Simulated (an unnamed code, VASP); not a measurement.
SeI2: results and run times by method

The system is a crystal of composition SeI2. A relaxation of cell and atoms at the r²SCAN+rVV10 level (3 atoms, 12×12×4 k mesh) finished in 70 min in VASP, with 1 MPI rank on an Intel Xeon.

Starting cell: 3 atoms, space group P-6m2, edges of 3.736, 3.736 and 7.581 Å, angles of 90°, 90° and 120°, 30.55 Å³ per atom. Relaxation of cell and atoms, computed with VASP 6.6.1. Settings: plane waves to 550 eV with PAW (I, Se); a 12×12×4 k mesh; no spin polarisation. r²SCAN+rVV10 took 70 min with 1 MPI rank on an Intel Xeon. Result: relaxed volume 31.89 Å³/atom, no gap.

The time of r²SCAN+rVV10 includes a first relaxation with PBE, which took 8.5 min.

Starting cell: 3 atoms, space group P-6m2, edges of 3.056, 3.056 and 16.637 Å, angles of 90°, 90° and 120°, 44.85 Å³ per atom. Relaxation of cell and atoms, computed with the unnamed code. Further output: fields on a grid. Settings: plane waves to 420 eV with PAW; a 9×9×2 k mesh; no spin polarisation; PBEsol. Result: relaxed volume 30.55 Å³/atom, no gap.

Each step of the r²SCAN+rVV10 run was launched with:
    mpirun -np 1 vasp_std > vasp.out

Times are wall-clock times, each measured once on a host shared with other jobs, which makes it rough. The results hold for the settings shown, and need not be converged.
